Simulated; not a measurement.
# Timings for InGaGeH3Cl: r²SCAN and PBE0

InGaGeH3Cl has 7 atoms, and is taken here as neutral and with spin multiplicity 3, which need not be its ground state. A run at the PBE0/def2-TZVPD level (237 basis functions) finished in 54 s, on 2 threads of an Intel Xeon Platinum 8488C (Sapphire Rapids). Every run below took under a minute.

Neighbour distances include: In–Ge 2.96 Å, In–Cl 2.99 Å, Ga–Ge 2.43 Å, Ga–Cl 2.33 Å. Single point, computed with an electronic-structure code. Settings: def2-TZVPD (237 functions); unrestricted; core potential. PBE0 took 54 s on 2 threads of an Intel Xeon Platinum 8488C (Sapphire Rapids). Result: energy −4653.35223 hartree.

Another geometry was used too. Neighbour distances include: In–Ge 3.21 Å, In–Cl 2.59 Å, Ga–Ge 2.49 Å, Ga–Cl 2.38 Å. Single point, run with an electronic-structure code. Settings: def2-SVP (123 functions); unrestricted; no search from other starts; core potential. r²SCAN-D4 took 6.0 s on 2 threads of an Intel Xeon Platinum 8488C (Sapphire Rapids). Result: energy −4653.33738 hartree.

The PBE0/def2-TZVPD run was launched with `dft run input.yaml --threads 2 --pin off --max-ram 4350MiB --events-out events.jsonl --progress --plain --runs-dir runs`.

Each time is the wall time of a single run on a host shared with other jobs, which makes it rough. The times of the program are those of a development build of December 2026. Unless noted, its times include a search for a lower state from other starts. The results hold for the settings shown, and need not be converged.
